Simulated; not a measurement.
Timings for C2H7AlBF: r²SCAN, CCSD(T) and more

C2H7AlBF (SMILES B[CH2][AlH-]1[CH2][F+]1) has 12 atoms, and is taken here as neutral and with spin multiplicity 1. A run at the CCSD(T)/def2-SVP level (109 basis functions) finished in 7.8 s, on 2 threads of an Intel Xeon Platinum 8259CL (Cascade Lake).

Neighbour distances include: Al–F 2.03 Å, Al–C 1.96 to 2.00 Å, C–F 1.53 Å, B–C 1.52 Å. Single points, run with an electronic-structure code. Hardware for each run: 2 threads of an Intel Xeon Platinum 8259CL (Cascade Lake).

Method   Basis                       Energy (hartree)  Correlation energy (hartree)  Wall time  Notes
MP2      def2-TZVPP (264 functions)  −446.69106        −0.78306                      6.9 s      9 frozen orbitals
CCSD(T)  def2-SVP (109 functions)    −446.27911        −0.69483                      7.8 s      9 frozen orbitals

No ratio is drawn from the two times, since the runs differ in settings.

Another geometry was used too. Neighbour distances include: Al–F 1.90 Å, Al–C 2.00 to 2.01 Å, C–F 1.52 Å, B–C 1.53 Å. Single point, run with an electronic-structure code. Settings: def2-SVP (109 functions); no search from other starts. r²SCAN-D4 took 1.7 s on 2 threads of an Intel Xeon Platinum 8259CL (Cascade Lake). Result: energy −447.13422 hartree, HOMO–LUMO gap 5.46 eV.

The CCSD(T)/def2-SVP run was launched with:
    dft run input.yaml --threads 2 --pin off --max-ram 5220MiB --events-out events.jsonl --progress --plain --runs-dir runs

Times are wall-clock times, each measured once on a host shared with other jobs, which makes it rough. The times of the program are those of a development build of December 2026. Unless noted, its times include a search for a lower state from other starts. The results hold for the settings shown, and need not be converged.
